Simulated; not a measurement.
# C7H5Cl3Ti at 3 levels of theory: results, times and hardware

C7H5Cl3Ti has 16 atoms, and is taken here as neutral and with spin multiplicity 3, which need not be its ground state. A run at the PBE0-D4/def2-TZVP level (403 basis functions) finished in 2.3 min, on 4 threads of an Arm Neoverse V2.

Neighbour distances: Ti–Cl 2.20 Å, Ti–C 2.34 to 2.35 Å, C–C 1.21 to 1.43 Å, C–H 1.07 to 1.09 Å. Single points, run with an electronic-structure code. Settings: def2-TZVP (403 functions); unrestricted; no search from other starts. Each run used 4 threads of an Arm Neoverse V2.

| Method | Energy (hartree) | Wall time | Notes |
| --- | --- | --- | --- |
| PBE-D4 | −2498.92897 | 34 s | started from an earlier run |
| r²SCAN-D4 | −2499.77291 | 2.1 min | started from an earlier run |
| PBE0-D4 | −2499.06209 | 2.3 min |  |

No ratio to PBE-D4 is drawn for r²SCAN-D4 or PBE0-D4, because of different settings or a start from an earlier run.

The PBE0-D4 run was launched with `dft run in.yaml --threads 4 --pin off --events-out ev --progress --plain --max-ram 6963MiB`.

Times are wall-clock times, each measured once on a shared host, where other jobs can slow it. The program was a development build of December 2026, and later builds may differ in speed. Results belong to these settings; their convergence is not shown here.
